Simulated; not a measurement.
# What BLYP and CCSD(T) cost for C3H8Cl2InN

C3H8Cl2InN (SMILES CC(C)[NH][In]([Cl])[Cl]) has 15 atoms, and is taken here as neutral and with spin multiplicity 1. A run at the CCSD(T)/def2-TZVPP level (370 basis functions) took 40 s, on one NVIDIA H100 GPU and 2 threads of an AMD EPYC 7R13 (Zen 3).

Neighbour distances include: In–Cl 2.31 to 2.32 Å, In–N 2.00 Å, C–N 1.46 Å, C–C 1.52 Å. Single points, computed with an electronic-structure code. Settings: core potential. Hardware for each run: one NVIDIA H100 GPU and 2 threads of an AMD EPYC 7R13 (Zen 3).

| Method | Basis | Energy (hartree) | Correlation energy (hartree) | HOMO–LUMO gap (eV) | Dipole (D) | Wall time | Notes |
| --- | --- | --- | --- | --- | --- | --- | --- |
| BLYP-D4 | def2-TZVPP (370 functions) | −1284.51927 | – | 3.15 | – | 11 s |  |
| revPBE-D4 | def2-TZVPP (370 functions) | −1284.49453 | – | 3.26 | – | 9.0 s |  |
| B97M-V | def2-TZVPP (370 functions) | −1284.39584 | – | 3.69 | – | 11 s |  |
| r²SCAN-D4 | def2-TZVPP (370 functions) | −1284.54550 | – | 3.66 | 3.81 | 13 s | also forces |
| BHLYP-D4 | def2-TZVPP (370 functions) | −1284.46363 | – | 7.46 | – | 10 s |  |
| HSE06-D4 | def2-TZVPP (370 functions) | −1284.10645 | – | 4.60 | – | 12 s |  |
| PBE0-D4 | def2-TZVPP (370 functions) | −1284.13409 | – | 5.37 | – | 11 s |  |
| B2PLYP | def2-TZVPP (370 functions) | −1284.00356 | – | – | – | 15 s | 18 frozen orbitals |
| MP2 | def2-QZVPP (690 functions) | −1282.84091 | −1.67307 | – | – | 16 s | 18 frozen orbitals |
| RPA@PBE | def2-TZVPP (370 functions) | −1283.26662 | −2.22344 | – | – | 18 s | 18 frozen orbitals |
| CCSD(T) | def2-TZVPP (370 functions) | −1282.64602 | −1.51337 | – | – | 40 s | 18 frozen orbitals |

No ratio to BLYP-D4/def2-TZVPP is drawn for the higher levels, because of different settings or a GPU on a shared host.

The CCSD(T)/def2-TZVPP run was launched with `dft run in.yaml --threads 2 --pin off --events-out ev --progress --plain --max-ram 32768MiB --backend cuda --devices 0, --max-vram 18GiB`.

Times are wall-clock times, each measured once on a host shared with other jobs, which makes it rough. Other jobs may have used the GPU too. The program was a development build of December 2026, and later builds may differ in speed. Unless noted, its times include a search for a lower state from other starts. Results belong to these settings; their convergence is not shown here.
